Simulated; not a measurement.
# The cost of calculations on CH4ClInO

CH4ClInO has 8 atoms, and is taken here as neutral and with spin multiplicity 1. A run at the CCSD(T)/def2-TZVPP level (210 basis functions) took 1.8 min, on 4 threads of an Arm Neoverse V1.

Neighbour distances include: In–Cl 2.31 Å, In–O 2.27 Å, In–C 2.10 Å, O–H 0.96 to 1.11 Å. The geometry comes from a search for a transition state. Single points, run with an electronic-structure code. Settings: core potential. Hardware for each run: 4 threads of an Arm Neoverse V1.

| Method | Basis | Energy (hartree) | Correlation energy (hartree) | HOMO–LUMO gap (eV) | Wall time | Notes |
| --- | --- | --- | --- | --- | --- | --- |
| BLYP-D4 | def2-TZVPP (210 functions) | −766.06017 | – | – | 1.8 s |  |
| PBE-D4 | def2-TZVPP (210 functions) | −765.81418 | – | – | 1.8 s |  |
| B97M-V | def2-TZVPP (210 functions) | −765.98324 | – | – | 8.5 s |  |
| r²SCAN-D4 | def2-TZVPP (210 functions) | −766.10777 | – | – | 3.9 s |  |
| B3LYP-D4 | def2-TZVPP (210 functions) | −766.21994 | – | – | 2.3 s |  |
| PBE0-D4 | def2-TZVPP (210 functions) | −765.84675 | – | 4.56 | 2.7 s |  |
| ωB97M-V | def2-TZVPP (210 functions) | −765.99679 | – | – | 7.5 s |  |
| PBE-QIDH | def2-TZVPP (210 functions) | −765.53596 | – | – | 4.7 s | 11 frozen orbitals |
| MP2 | def2-QZVPP (386 functions) | −764.97729 | −1.16067 | – | 14 s | 11 frozen orbitals |
| RPA@PBE | def2-TZVPP (210 functions) | −765.14431 | −1.40642 | – | 5.5 s | 11 frozen orbitals |
| CCSD(T) | def2-TZVPP (210 functions) | −764.77119 | −0.97424 | – | 1.8 min | 11 frozen orbitals |

At the same numerical settings on the same kind of machine, PBE-QIDH/def2-TZVPP took about 2.6 times as long as PBE-D4/def2-TZVPP, RPA@PBE/def2-TZVPP about 3.1 times and CCSD(T)/def2-TZVPP about 59 times. No ratio to PBE-D4/def2-TZVPP is drawn for MP2/def2-QZVPP, since the runs differ in settings.

The CCSD(T)/def2-TZVPP run was launched with `dft run in.yaml --threads 4 --pin off --events-out ev --progress --plain --max-ram 9574MiB`.

Each time is the wall time of a single run on a shared host, where other jobs can slow it. The times of the program are those of a development build of December 2026. Unless noted, its times include a search for a lower state from other starts. Results belong to these settings; their convergence is not shown here.
